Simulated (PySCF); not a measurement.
Timings for C7H12Ge: KT2 and PBE0

C7H12Ge (SMILES CC#[C][GeH]1[CH2]CC[CH2]1) has 20 atoms, and is taken here as neutral and with spin multiplicity 1. An NMR calculation at the PBE0/pcSseg-1 level (220 basis functions) finished in 1.8 min in PySCF, on 1 thread of an Arm Neoverse N1.

Neighbour distances: Ge–C 1.90 to 1.97 Å, C–C 1.22 to 1.53 Å, Ge–H 1.54 Å, C–H 1.10 to 1.11 Å. NMR calculations, run with PySCF 2.14.0 (with in-house routines). Settings: pcSseg-1 (220 functions); density fitting. Hardware for each run: 1 thread of an Arm Neoverse N1.

Method  Mean C shielding (ppm)  Mean H shielding (ppm)  HOMO–LUMO gap (eV)  Wall time  Notes
KT2     142.6                   29.43                   5.54                95 s
PBE0    142.6                   29.63                   7.66                1.8 min    also field gradients and fields on a grid

No ratio is drawn from the two times, since the runs differ in settings.

Each time is the wall time of a single run on a host shared with other jobs, which makes it rough. Results belong to these settings; their convergence is not shown here.
